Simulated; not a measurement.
# Timings for Ge4Si4H16: PBE and PBE0

Ge4Si4H16 has 24 atoms, and is taken here as neutral and with spin multiplicity 3, which need not be its ground state. A run at the PBE0-D4/def2-SVP level (280 basis functions) finished in 1.9 min, on 4 threads of an Arm Neoverse V1.

Neighbour distances include: Ge–Ge 2.43 Å, Ge–Si 2.38 to 2.39 Å, Si–Si 2.34 Å, Ge–H 1.54 Å. Single points, run with an electronic-structure code. Settings: def2-SVP (280 functions); unrestricted; no search from other starts. Each one ran with 4 threads of an Arm Neoverse V1.

| Method | Energy (hartree) | Wall time | Notes |
| --- | --- | --- | --- |
| PBE-D4 | −9472.19045 | 83 s | started from an earlier run |
| PBE0-D4 | −9472.52649 | 1.9 min |  |

No cost ratio is given, since the runs differ in settings.

The PBE0-D4 run was launched with `dft run in.yaml --threads 4 --pin off --events-out ev --progress --plain --max-ram 6963MiB`.

Each time is the wall time of a single run on a host shared with other jobs, which makes it rough. The times of the program are those of a development build of December 2026. Results belong to these settings; their convergence is not shown here.
